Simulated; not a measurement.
# Timings for GeH4O2: PBE, PBE0 and more

GeH4O2 has 7 atoms, and is taken here with a charge of −1 and with spin multiplicity 2. A run at the PBE0-D4/def2-TZVPD level (170 basis functions) needed 4.2 s, on 4 threads of an Arm Neoverse V1, building on an earlier run. Every run below took under ten seconds.

Neighbour distances: Ge–O 1.77 to 1.78 Å, Ge–H 1.52 to 1.54 Å, O–H 0.96 Å. Single points, run with an electronic-structure code. Settings: def2-TZVPD (170 functions); unrestricted; no search from other starts; started from an earlier run. Each one ran with 4 threads of an Arm Neoverse V1.
- PBE-D4: 3.1 s; energy −2229.46912 hartree
- r²SCAN-D4: 6.5 s; energy −2229.85731 hartree
- PBE0-D4: 4.2 s; energy −2229.51752 hartree

No ratio to PBE-D4 is drawn for r²SCAN-D4 or PBE0-D4, because of a start from an earlier run. The highest filled level lies above zero in at least one run, where the extra charge is then held only by the finite basis.

The PBE0-D4 run was launched with `dft run in.yaml --threads 4 --pin off --events-out ev --progress --plain --max-ram 3916MiB`.

Each time is the wall time of a single run on a shared host, where other jobs can slow it. The times of the program are those of a development build of December 2026. Results belong to these settings; their convergence is not shown here.
